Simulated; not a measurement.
# C3H5FSn: results and run times by method

C3H5FSn (SMILES C[C]1=[C](F)[SnH2]1) has 10 atoms, and is taken here as neutral and with spin multiplicity 1. A run at the CCSD(T)/def2-TZVPP level (244 basis functions) finished in 4.0 min, on 4 threads of an Arm Neoverse V1. Every run below took under five minutes.

Neighbour distances include: Sn–C 2.08 to 2.13 Å, C–F 1.33 Å, C–C 1.32 to 1.48 Å, Sn–H 1.70 Å. Single points, computed with an electronic-structure code. Settings: core potential. Each run used 4 threads of an Arm Neoverse V1.

| Method | Basis | Energy (hartree) | Correlation energy (hartree) | HOMO–LUMO gap (eV) | Dipole (D) | Wall time | Notes |
| --- | --- | --- | --- | --- | --- | --- | --- |
| PBE-D4 | def2-TZVPP (244 functions) | −431.20146 | – | 4.31 | 1.73 | 2.7 s | also forces |
| r²SCAN-D4 | def2-TZVPP (244 functions) | −431.41517 | – | 4.73 | 1.82 | 5.5 s | also forces |
| PBE0-D4 | def2-TZVPP (244 functions) | −431.21784 | – | 6.11 | – | 3.2 s |  |
| ωB97M-V | def2-TZVPP (244 functions) | −431.31298 | – | 9.78 | 2.03 | 13 s | also forces |
| ωB97X-V | def2-TZVPP (244 functions) | −431.35572 | – | 10.13 | – | 8.5 s |  |
| B2PLYP | def2-TZVPP (244 functions) | −431.07251 | – | – | – | 6.5 s | 8 frozen orbitals |
| MP2 | def2-QZVPP (460 functions) | −430.60884 | −1.33327 | – | – | 23 s | 8 frozen orbitals |
| CCSD(T) | def2-TZVPP (244 functions) | −430.39374 | −1.12939 | – | – | 4.0 min | 8 frozen orbitals |

At the same numerical settings on the same kind of machine, r²SCAN-D4/def2-TZVPP took about 2.1 times as long as PBE-D4/def2-TZVPP, and ωB97M-V/def2-TZVPP about 4.9 times. No ratio to PBE-D4/def2-TZVPP is drawn for the other higher levels, since the runs differ in settings.

The CCSD(T)/def2-TZVPP run was launched with `dft run in.yaml --threads 4 --pin off --events-out ev --progress --plain --max-ram 10444MiB`.

Each time is the wall time of a single run on a shared host, where other jobs can slow it. The program was a development build of December 2026, and later builds may differ in speed. Unless noted, its times include a search for a lower state from other starts. Results belong to these settings; their convergence is not shown here.
